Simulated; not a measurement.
# The cost of calculations on C2H6B2Cl4S2

C2H6B2Cl4S2 has 16 atoms, and is taken here as neutral and with spin multiplicity 1. A run at the CCSD(T)/def2-TZVPP level (460 basis functions) took 59 s, on one NVIDIA H100 GPU and 2 threads of an AMD EPYC 7R13 (Zen 3), building on an earlier run.

Neighbour distances: B–Cl 1.80 to 1.81 Å, C–S 1.83 Å, B–S 2.01 Å, C–H 1.11 Å. Single points, computed with an electronic-structure code. Settings: no search from other starts.

| Method | Basis | Energy (hartree) | Correlation energy (hartree) | HOMO–LUMO gap (eV) | Dipole (D) | Wall time | Hardware | Notes |
| --- | --- | --- | --- | --- | --- | --- | --- | --- |
| PBE-D4 | def2-TZVP (382 functions) | −2765.81522 | – | 5.23 | 3.94 | 3.5 s | 1 × NVIDIA H100 + 2 threads, AMD EPYC 7R13 (Zen 3) | started from an earlier run; also forces |
| r²SCAN-D4 | def2-TZVP (382 functions) | −2766.82316 | – | 5.63 | – | 4.5 s | 1 × NVIDIA H100 + 2 threads, AMD EPYC 7R13 (Zen 3) | started from an earlier run |
| HF | STO-3G (80 functions) | −2732.01502 | – | 16.83 | – | 1.3 s | 2 threads, AMD EPYC 7R13 (Zen 3) |  |
| LC-ωPBE | def2-TZVP (382 functions) | −2766.23784 | – | 12.22 | – | 3.8 s | 1 × NVIDIA H100 + 2 threads, AMD EPYC 7R13 (Zen 3) | started from an earlier run |
| PBE0-D4 | def2-TZVP (382 functions) | −2766.04716 | – | 7.32 | – | 3.0 s | 1 × NVIDIA H100 + 2 threads, AMD EPYC 7R13 (Zen 3) | started from an earlier run |
| ωB97M-V | def2-TZVP (382 functions) | −2766.87636 | – | 11.44 | – | 4.8 s | 1 × NVIDIA H100 + 2 threads, AMD EPYC 7R13 (Zen 3) | started from an earlier run |
| MP2 | def2-TZVP (382 functions) | −2763.63736 | −1.66896 | – | – | 2.8 s | 1 × NVIDIA H100 + 2 threads, AMD EPYC 7R13 (Zen 3) | 34 frozen orbitals; started from an earlier run |
| RPA@PBE | def2-TZVP (382 functions) | −2764.57891 | −2.72925 | – | – | 5.0 s | 1 × NVIDIA H100 + 2 threads, AMD EPYC 7R13 (Zen 3) | 34 frozen orbitals; started from an earlier run |
| CCSD(T) | def2-TZVPP (460 functions) | −2763.86140 | −1.89074 | – | – | 59 s | 1 × NVIDIA H100 + 2 threads, AMD EPYC 7R13 (Zen 3) | 34 frozen orbitals; started from an earlier run |

No ratio to PBE-D4/def2-TZVP is drawn for the higher levels, since the runs differ in settings.

The CCSD(T)/def2-TZVPP run was launched with `dft run in.yaml --threads 2 --pin off --events-out ev --progress --plain --max-ram 22528MiB --backend cuda --devices 0, --max-vram 18GiB`.

Each time is the wall time of a single run on a shared host, where other jobs can slow it. Other jobs may have used the GPU too. The times of the program are those of a development build of December 2026. The results hold for the settings shown, and need not be converged.
